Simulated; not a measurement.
# Timings for C2H6FNSi: LDA, CCSD(T) and more

C2H6FNSi (SMILES CC1N[SiH]1F) has 11 atoms, and is taken here as neutral and with spin multiplicity 1. A run at the CCSD(T)/def2-TZVPP level (250 basis functions) took 2.6 min, on 4 threads of an Arm Neoverse V1. Every run below took under five minutes.

Neighbour distances include: Si–F 1.59 Å, Si–N 1.68 Å, Si–C 1.82 Å, C–N 1.51 Å. Single points, run with an electronic-structure code. Hardware for each run: 4 threads of an Arm Neoverse V1.

| Method | Basis | Energy (hartree) | Correlation energy (hartree) | HOMO–LUMO gap (eV) | Dipole (D) | Wall time | Notes |
| --- | --- | --- | --- | --- | --- | --- | --- |
| LDA | def2-TZVPP (250 functions) | −521.07032 | – | 5.42 | – | 1.2 s |  |
| revPBE-D4 | def2-TZVPP (250 functions) | −523.94220 | – | 5.46 | – | 2.0 s |  |
| B97M-V | def2-TZVPP (250 functions) | −523.94018 | – | 5.94 | – | 9.5 s |  |
| r²SCAN-D4 | def2-TZVPP (250 functions) | −523.91221 | – | 6.03 | 1.98 | 4.8 s | also forces |
| HSE06-D4 | def2-TZVPP (250 functions) | −523.66583 | – | 6.80 | – | 3.1 s |  |
| PBE0-D4 | def2-TZVPP (250 functions) | −523.68451 | – | 7.57 | – | 2.8 s |  |
| ωB97X-V | def2-TZVPP (250 functions) | −523.93682 | – | 11.92 | – | 7.5 s |  |
| PBE-QIDH | def2-TZVPP (250 functions) | −523.56374 | – | – | – | 5.5 s | 9 frozen orbitals |
| MP2 | def2-QZVPP (478 functions) | −523.20150 | −0.98838 | – | – | 27 s | 9 frozen orbitals |
| RPA@PBE | def2-TZVPP (250 functions) | −523.61072 | −1.47725 | – | – | 4.9 s | 9 frozen orbitals |
| CCSD(T) | def2-TZVPP (250 functions) | −523.17991 | −0.98749 | – | – | 2.6 min | 9 frozen orbitals |

On like hardware and at like settings, PBE-QIDH/def2-TZVPP took about 4.4 times as long as LDA/def2-TZVPP, RPA@PBE/def2-TZVPP about 3.9 times and CCSD(T)/def2-TZVPP about 120 times. No ratio to LDA/def2-TZVPP is drawn for r²SCAN-D4/def2-TZVPP or MP2/def2-QZVPP, since the runs differ in settings.

The CCSD(T)/def2-TZVPP run was launched with `dft run in.yaml --threads 4 --pin off --events-out ev --progress --plain --max-ram 10444MiB`.

Times are wall-clock times, each measured once on a shared host, where other jobs can slow it. The times of the program are those of a development build of December 2026. Unless noted, its times include a search for a lower state from other starts. The results hold for the settings shown, and need not be converged.
